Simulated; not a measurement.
# The cost of calculations on ZnH3SOCl

ZnH3SOCl has 7 atoms, and is taken here as neutral and with spin multiplicity 1. A geometry optimisation at the PBE0/def2-SVP level (96 basis functions) finished in 40 s, on 2 threads of an Arm Neoverse V1. Every run below took under a minute.

Neighbour distances at the start include: Zn–S 2.25 Å, Zn–O 1.77 Å, Cl–H 1.34 Å, S–H 1.35 Å. No bond of normal length joins ZnH2SO and HCl, which come within 2.60 Å. Geometry optimisation, computed with an electronic-structure code. Settings: def2-SVP (96 functions). PBE0 took 40 s on 2 threads of an Arm Neoverse V1. Result: energy −2713.66199 hartree, dipole 1.72 D.

Neighbour distances at the start include: Zn–S 2.26 Å, Zn–O 1.78 Å, Cl–H 1.34 Å, S–H 1.35 Å. No bond of normal length joins ZnH2SO and HCl, which come within 2.60 Å. Geometry optimisation, computed with an electronic-structure code. Settings: def2-SVP (96 functions). B3LYP took 20 s on 2 threads of an Intel Xeon Platinum 8559C (Emerald Rapids). Result: energy −2714.35864 hartree, dipole 1.73 D.

The PBE0 run was launched with `dft run input.yaml --threads 2 --pin off --max-ram 3072MiB --backend cpu --events-out ev --progress --plain --runs-dir out`.

Each time is the wall time of a single run on a host shared with other jobs, which makes it rough. The times of the program are those of a development build of December 2026. Unless noted, its times include a search for a lower state from other starts. Results belong to these settings; their convergence is not shown here.
